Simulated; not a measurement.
# CHClSi at 6 levels of theory: results, times and hardware

CHClSi (SMILES C#[Si]Cl) has 4 atoms, and is taken here as neutral and with spin multiplicity 1. A run at the CCSD(T)/def2-TZVPP level (129 basis functions) needed 7.0 s, on 2 threads of an Arm Neoverse V2. Every run below took under ten seconds.

Neighbour distances: Si–Cl 2.03 Å, Si–C 1.65 Å, C–H 1.08 Å. Single points, computed with an electronic-structure code. Settings: def2-TZVPP (129 functions). Hardware for each run: 2 threads of an Arm Neoverse V2.

| Method | Energy (hartree) | Correlation energy (hartree) | HOMO–LUMO gap (eV) | Wall time | Notes |
| --- | --- | --- | --- | --- | --- |
| PBE-D4 | −787.95161 | – | – | 0.80 s |  |
| r²SCAN-D4 | −788.24887 | – | – | 1.9 s |  |
| B3LYP-D4 | −788.36907 | – | – | 1.1 s |  |
| PBE0-D4 | −788.00506 | – | 3.28 | 1.1 s |  |
| ωB97M-V | −788.26793 | – | – | 3.8 s |  |
| CCSD(T) | −787.31487 | −0.51974 | – | 7.0 s | 11 frozen orbitals |

At the same numerical settings on the same kind of machine, ωB97M-V took about 1.9 times as long as r²SCAN-D4, and CCSD(T) about 3.6 times.

The CCSD(T) run was launched with `dft run in.yaml --threads 2 --pin off --events-out ev --progress --plain --max-ram 4352MiB`.

Each time is the wall time of a single run on a host shared with other jobs, which makes it rough. The times of the program are those of a development build of December 2026. Unless noted, its times include a search for a lower state from other starts. Results belong to these settings; their convergence is not shown here.
